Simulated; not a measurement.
Zr3TiO8: results and run times by method

The system is a periodic cell of composition Zr3TiO8. A run at the HSE06 level (12 atoms, 4×4×4 k mesh) took 47 s, on 8 threads of an Intel Xeon 6975P-C (Granite Rapids). Every run below took under five minutes.

Cell: 12 atoms, space group P1, edges of 5.073, 5.082 and 5.317 Å, angles of 91°, 98.2° and 91.9°, 11.30 Å³ per atom. Single points with forces and stress, run with an electronic-structure code. Settings: no spin polarisation.

Method  Basis                         k mesh  Gap (eV)  Pressure (GPa)  Largest force (eV/Å)  Wall time  Hardware
PBEsol  PAW (an earlier set), 420 eV  4×4×4   3.20      0.0             0.002                 11 s       3 threads, Intel Xeon at 2.3 GHz
r²SCAN  PAW (an earlier set), 500 eV  6×6×6   3.63      3.0             0.103                 63 s       8 threads, AMD EPYC (Zen 3)
HSE06   PAW (an earlier set), 420 eV  4×4×4   4.88      0.4             0.268                 47 s       8 threads, Intel Xeon 6975P-C (Granite Rapids)

No ratio to PBEsol is drawn for r²SCAN or HSE06, since the runs differ in hardware and settings. From PBEsol to HSE06 the gap goes from 3.20 to 4.88 eV.

Starting cell: 12 atoms, space group P1, edges of 5.125, 5.182 and 5.308 Å, angles of 90°, 99.6° and 90°, 11.58 Å³ per atom. Relaxations of cell and atoms, run with an electronic-structure code. Settings: a 4×4×4 k mesh; no spin polarisation.

Method  Basis                         Relaxed volume (Å³/atom)  Gap (eV)  Wall time  Hardware
PBE     PAW (an earlier set), 420 eV  11.68                     3.17      1.8 min    8 threads, AMD EPYC (Zen 3)
r²SCAN  PAW (an earlier set), 500 eV  11.45                     3.67      1.7 min    8 threads, AMD EPYC 7R43 (Zen 3)

No ratio is drawn from the two times, since the runs differ in hardware and settings.

The HSE06 run was launched with:
    dft run input.yaml --threads 8 --pin off --max-ram 22528MiB --backend cpu --events-out ev --progress --plain --runs-dir out

Each time is the wall time of a single run on a shared host, where other jobs can slow it. The times of the program are those of a development build of December 2026. Gaps are read on the k mesh, which can miss the band edges. Results belong to these settings; their convergence is not shown here.
